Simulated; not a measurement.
# Timings for CH2SSi2: PBE, CCSD(T) and more

CH2SSi2 has 6 atoms, and is taken here as neutral and with spin multiplicity 1. A run at the CCSD(T)/def2-TZVPP level (185 basis functions) took 55 s, on 2 threads of an Arm Neoverse N1. Every run below took under a minute.

Neighbour distances: Si–S 1.94 Å, Si–Si 2.22 Å, Si–C 1.82 to 2.09 Å, C–H 1.09 to 1.11 Å. Single points, run with an electronic-structure code. Settings: def2-TZVPP (185 functions). Each one ran with 2 threads of an Arm Neoverse N1.

| Method | Energy (hartree) | Correlation energy (hartree) | HOMO–LUMO gap (eV) | Wall time | Notes |
| --- | --- | --- | --- | --- | --- |
| PBE-D4 | −1015.97242 | – | – | 3.5 s |  |
| r²SCAN-D4 | −1016.37200 | – | – | 8.0 s |  |
| B3LYP-D4 | −1016.53734 | – | – | 5.0 s |  |
| PBE0-D4 | −1016.04944 | – | 4.82 | 6.0 s |  |
| ωB97M-V | −1016.39905 | – | – | 16 s |  |
| CCSD(T) | −1015.01475 | −0.62409 | – | 55 s | 16 frozen orbitals |

On like hardware and at like settings, r²SCAN-D4 took about 2.3 times as long as PBE-D4, ωB97M-V about 4.6 times and CCSD(T) about 16 times.

The CCSD(T) run was launched with `dft run in.yaml --threads 2 --pin off --events-out ev --progress --plain --max-ram 4352MiB`.

Times are wall-clock times, each measured once on a shared host, where other jobs can slow it. The times of the program are those of a development build of December 2026. Unless noted, its times include a search for a lower state from other starts. The results hold for the settings shown, and need not be converged.
